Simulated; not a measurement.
Timings for Li2BiO3: PBE and r²SCAN

The system is a crystal of composition Li2BiO3. A relaxation of cell and atoms at the r²SCAN level (6 atoms, 10×10×12 k mesh) took 6.7 min, on 1 thread of an Intel Xeon Platinum 8259CL (Cascade Lake).

Starting cell: 6 atoms, space group Cmmm, edges of 5.341, 5.341 and 3.429 Å, angles of 90°, 90° and 131.5°, 12.21 Å³ per atom. Relaxations of cell and atoms, run with an electronic-structure code. Settings: no spin polarisation.

Method      Basis        k mesh    Relaxed volume (Å³/atom)  Gap (eV)  Wall time  Hardware                                             Notes
PBE-D3(BJ)  PAW, 420 eV  8×8×10    12.21                     none      36 s       2 threads, Arm Neoverse V1
r²SCAN      PAW, 500 eV  10×10×12  12.22                     none      6.7 min    1 thread, Intel Xeon Platinum 8259CL (Cascade Lake)  also fields on a grid

No ratio is drawn from the two times, since the runs differ in hardware and settings.

The r²SCAN run was launched with:
    dft run input.yaml --threads 1 --pin off --max-ram 2560MiB --backend cpu --events-out ev --progress --plain --runs-dir out

Times are wall-clock times, each measured once on a shared host, where other jobs can slow it. The times of the program are those of a development build of December 2026. The results hold for the settings shown, and need not be converged.
